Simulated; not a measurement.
# What HF and r²SCAN cost for C2H3MgSi

C2H3MgSi (SMILES C1[CH]2[Mg][Si]12) has 7 atoms, and is taken here as neutral and with spin multiplicity 2. A run at the r²SCAN-D4/def2-SVP level (79 basis functions) needed 7.5 s, on 1 thread of an Arm Neoverse V1. Every run below took under ten seconds.

Neighbour distances include: Mg–Si 2.52 Å, Si–C 1.88 to 1.94 Å, Mg–C 2.26 Å, C–C 1.50 Å. Single points, run with an electronic-structure code. Settings: unrestricted. Each one ran with 1 thread of an Arm Neoverse V1.
- r²SCAN-D4 (def2-SVP, 79 functions; no search from other starts): 7.5 s; energy −567.13645 hartree
- HF (STO-3G, 31 functions): 0.50 s; energy −559.08208 hartree

No cost ratio is given, since the runs differ in settings. ⟨S²⟩ of the unrestricted determinant reaches 1.21, against 0.75 for a pure spin state.

The r²SCAN-D4/def2-SVP run was launched with `dft run input.yaml --threads 1 --pin off --max-ram 2610MiB --events-out events.jsonl --progress --plain --runs-dir runs`.

Times are wall-clock times, each measured once on a shared host, where other jobs can slow it. The program was a development build of December 2026, and later builds may differ in speed. Unless noted, its times include a search for a lower state from other starts. Results belong to these settings; their convergence is not shown here.
